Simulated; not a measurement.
# Timings for C5H9GaO: r²SCAN, CCSD(T) and more

C5H9GaO (SMILES C=[C]1C=C[O+](C)[GaH2-]1) has 16 atoms, and is taken here as neutral and with spin multiplicity 1. A run at the CCSD(T)/def2-SVP level (161 basis functions) finished in 61 s, on 4 threads of an Arm Neoverse V1. Every run below took under five minutes.

Neighbour distances include: Ga–O 2.22 Å, Ga–C 2.00 Å, C–O 1.39 to 1.43 Å, C–C 1.34 to 1.47 Å. Single points, run with an electronic-structure code. Hardware for each run: 4 threads of an Arm Neoverse V1.

| Method | Basis | Energy (hartree) | Correlation energy (hartree) | Wall time | Notes |
| --- | --- | --- | --- | --- | --- |
| MP2 | def2-TZVPP (360 functions) | −2194.01709 | −1.28690 | 14 s | 15 frozen orbitals |
| CCSD(T) | def2-SVP (161 functions) | −2193.34813 | −1.16791 | 61 s | 15 frozen orbitals |

No ratio is drawn from the two times, since the runs differ in settings.

Another geometry was used too. Neighbour distances include: Ga–O 2.11 Å, Ga–C 2.02 Å, C–O 1.39 to 1.41 Å, C–C 1.33 to 1.46 Å. Single point, computed with an electronic-structure code. Settings: def2-SVP (161 functions); no search from other starts. r²SCAN-D4 took 2.7 s on 4 threads of an Arm Neoverse V1. Result: energy −2195.35039 hartree.

The CCSD(T)/def2-SVP run was launched with `dft run input.yaml --threads 4 --pin off --max-ram 7830MiB --events-out events.jsonl --progress --plain --runs-dir runs`.

Times are wall-clock times, each measured once on a host shared with other jobs, which makes it rough. The program was a development build of December 2026, and later builds may differ in speed. Unless noted, its times include a search for a lower state from other starts. The results hold for the settings shown, and need not be converged.
